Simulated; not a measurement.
# C3H10Ga: results and run times by method

C3H10Ga has 14 atoms, and is taken here as neutral and with spin multiplicity 2. A run at the CCSD(T)/def2-TZVPP level (281 basis functions) finished in 9.0 s, on one NVIDIA H100 GPU and 4 threads of an AMD EPYC 7R13 (Zen 3).

Neighbour distances: Ga–C 1.98 Å, Ga–H 1.58 Å, C–H 1.08 to 1.10 Å. No bond of normal length joins C2H7Ga and CH3, which come within 2.54 Å. Single points, computed with an electronic-structure code. Settings: unrestricted.

| Method | Basis | Energy (hartree) | Correlation energy (hartree) | Wall time | Hardware | Notes |
| --- | --- | --- | --- | --- | --- | --- |
| BLYP-D4 | def2-TZVPP (281 functions) | −2045.16895 | – | 5.5 s | 4 threads, AMD EPYC 7R13 (Zen 3) |  |
| PBE-D4 | def2-TZVPP (281 functions) | −2044.69364 | – | 6.0 s | 4 threads, AMD EPYC 7R13 (Zen 3) |  |
| B97M-V | def2-TZVPP (281 functions) | −2044.79830 | – | 12 s | 4 threads, AMD EPYC 7R13 (Zen 3) |  |
| r²SCAN-D4 | def2-TZVPP (281 functions) | −2045.08009 | – | 7.0 s | 4 threads, AMD EPYC 7R13 (Zen 3) |  |
| HF | STO-3G (43 functions) | −2018.97459 | – | 1.8 s | 4 threads, AMD EPYC 7R13 (Zen 3) |  |
| B3LYP-D4 | def2-TZVPP (281 functions) | −2045.24361 | – | 6.5 s | 4 threads, AMD EPYC 7R13 (Zen 3) |  |
| PBE0-D4 | def2-TZVPP (281 functions) | −2044.76117 | – | 6.5 s | 4 threads, AMD EPYC 7R13 (Zen 3) |  |
| ωB97M-V | def2-TZVPP (281 functions) | −2044.96592 | – | 16 s | 4 threads, AMD EPYC 7R13 (Zen 3) |  |
| B2PLYP | def2-TZVPP (281 functions) | −2044.67327 | – | 8.5 s | 4 threads, AMD EPYC 7R13 (Zen 3) | 12 frozen orbitals |
| MP2 | def2-QZVPP (560 functions) | −2043.75385 | −1.04830 | 6.5 s | 1 × NVIDIA H100 + 4 threads, AMD EPYC 7R13 (Zen 3) | 12 frozen orbitals |
| RPA@PBE | def2-TZVPP (281 functions) | −2043.91716 | −1.31876 | 14 s | 4 threads, AMD EPYC 7R13 (Zen 3) | 12 frozen orbitals |
| CCSD(T) | def2-TZVPP (281 functions) | −2043.50705 | −0.84765 | 9.0 s | 1 × NVIDIA H100 + 4 threads, AMD EPYC 7R13 (Zen 3) | 12 frozen orbitals |

No ratio to PBE-D4/def2-TZVPP is drawn for the higher levels, because of different hardware or settings or searches for a lower state. ⟨S²⟩ of the unrestricted determinant reaches 0.99, against 0.75 for a pure spin state.

The CCSD(T)/def2-TZVPP run was launched with `dft run in.yaml --threads 4 --pin off --events-out ev --progress --plain --max-ram 46080MiB --backend cuda --devices 0, --max-vram 37GiB`.

Each time is the wall time of a single run on a host shared with other jobs, which makes it rough. Other jobs may have used the GPU too. The times of the program are those of a development build of December 2026. Unless noted, its times include a search for a lower state from other starts. The results hold for the settings shown, and need not be converged.
